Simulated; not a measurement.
# How long does HSE06 take for Mg64Si31I?

The system is a supercell of composition Mg64Si31I with a charge of +1 per cell. A run at the HSE06 level (96 atoms, 1×1×1 shifted k mesh) needed 38 s, on one NVIDIA GB200 GPU and 8 threads of an Arm Neoverse V2. Every run below took under a minute.

Cell: 96 atoms, edges of 12.649 Å, angles of 90°, 21.08 Å³ per atom. Single point with forces, populations and analysis of states, run with an electronic-structure code. Settings: plane waves to 420 eV with PAW; a 1×1×1 shifted k mesh; no spin polarisation; symmetry off. HSE06 took 38 s on one NVIDIA GB200 GPU and 8 threads of an Arm Neoverse V2. Result: largest force 0.041 eV/Å.

At one k point in this cell, the results of HSE06 may be off.

Starting cell: 96 atoms, edges of 12.649 Å, angles of 90°, 21.08 Å³ per atom. Its atoms' positions may differ from those above. Relaxation of the atoms, run with an electronic-structure code. Further output: populations. Settings: plane waves to 420 eV with PAW; a 1×1×1 shifted k mesh; no spin polarisation; symmetry off. PBEsol took 6.0 s on one NVIDIA GB200 GPU and 8 threads of an Arm Neoverse V2. Result: gap 0.18 eV.

The HSE06 run was launched with `dft run in.yaml --threads 8 --pin off --max-ram 118750MiB --runs-dir r --events-out ev --progress --plain --backend cuda --devices 0, --max-vram 170GiB`.

Each time is the wall time of a single run on a host shared with other jobs, which makes it rough. Other jobs may have used the GPU too. The times of the program are those of a development build of December 2026. Gaps lie between the cell's highest filled and lowest empty level on the k mesh. The results hold for the settings shown, and need not be converged.
